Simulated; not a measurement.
How long does CCSD(T) take for C4H6O2S?

C4H6O2S (SMILES CSC=CC(=O)O) has 13 atoms, and is taken here as neutral and with spin multiplicity 1. A run at the CCSD(T)/def2-SVP level (132 basis functions) finished in 22 s, on 4 threads of an Arm Neoverse V1. Every run below took under a minute.

Neighbour distances include: C–S 1.73 to 1.81 Å, C–O 1.21 to 1.34 Å, C–C 1.35 to 1.47 Å, O–H 0.97 Å. Single points, run with an electronic-structure code. Hardware for each run: 4 threads of an Arm Neoverse V1.

Method   Basis                       Energy (hartree)  Correlation energy (hartree)  HOMO–LUMO gap (eV)  Dipole (D)  Wall time  Notes
PBE0     def2-SVPD (201 functions)   −703.87016        –                             5.25                2.09        5.1 s      also forces
MP2      def2-TZVPP (312 functions)  −703.64555        −1.28565                      –                   –           7.8 s      11 frozen orbitals
CCSD(T)  def2-SVP (132 functions)    −702.97554        −1.11375                      –                   –           22 s       11 frozen orbitals

No ratio to PBE0/def2-SVPD is drawn for MP2/def2-TZVPP or CCSD(T)/def2-SVP, since the runs differ in settings.

Another geometry was used too. Neighbour distances include: C–S 1.73 to 1.82 Å, C–O 1.21 to 1.35 Å, C–C 1.34 to 1.46 Å, O–H 0.97 Å. Single point, computed with an electronic-structure code. Settings: def2-SVP (132 functions); no search from other starts. r²SCAN-D4 took 1.8 s on 4 threads of an Arm Neoverse V1. Result: energy −704.13167 hartree.

The CCSD(T)/def2-SVP run was launched with:
    dft run input.yaml --threads 4 --pin off --max-ram 7830MiB --events-out events.jsonl --progress --plain --runs-dir runs

Times are wall-clock times, each measured once on a host shared with other jobs, which makes it rough. The program was a development build of December 2026, and later builds may differ in speed. Unless noted, its times include a search for a lower state from other starts. The results hold for the settings shown, and need not be converged.
